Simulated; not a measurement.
# How long does B3LYP take for C5H8?

C5H8 (SMILES C=C1CCC1) has 13 atoms, and is taken here as neutral and with spin multiplicity 3, which need not be its ground state. A run at the B3LYP/6-31G* level (91 basis functions) needed 17 s, on 1 thread of an Intel Xeon Platinum 8259CL (Cascade Lake). Every run below took under a minute.

Neighbour distances: C–C 1.32 to 1.55 Å, C–H 1.08 to 1.09 Å. The geometry need not be a minimum. Single points, computed with an electronic-structure code. Settings: unrestricted. Hardware for each run: 1 thread of an Intel Xeon Platinum 8259CL (Cascade Lake).

| Method | Basis | Energy (hartree) | Wall time |
| --- | --- | --- | --- |
| HF | 3-21G (61 functions) | −192.73356 | 1.9 s |
| B3LYP | 6-31G* (91 functions) | −195.13667 | 17 s |

No ratio is drawn from the two times, since the runs differ in settings.

The B3LYP/6-31G* run was launched with `dft run run.yaml --threads 1 --pin off --max-ram 3480MiB --events-out events.jsonl --progress --plain --runs-dir runs`.

Each time is the wall time of a single run on a shared host, where other jobs can slow it. The program was a development build of December 2026, and later builds may differ in speed. Unless noted, its times include a search for a lower state from other starts. The results hold for the settings shown, and need not be converged.
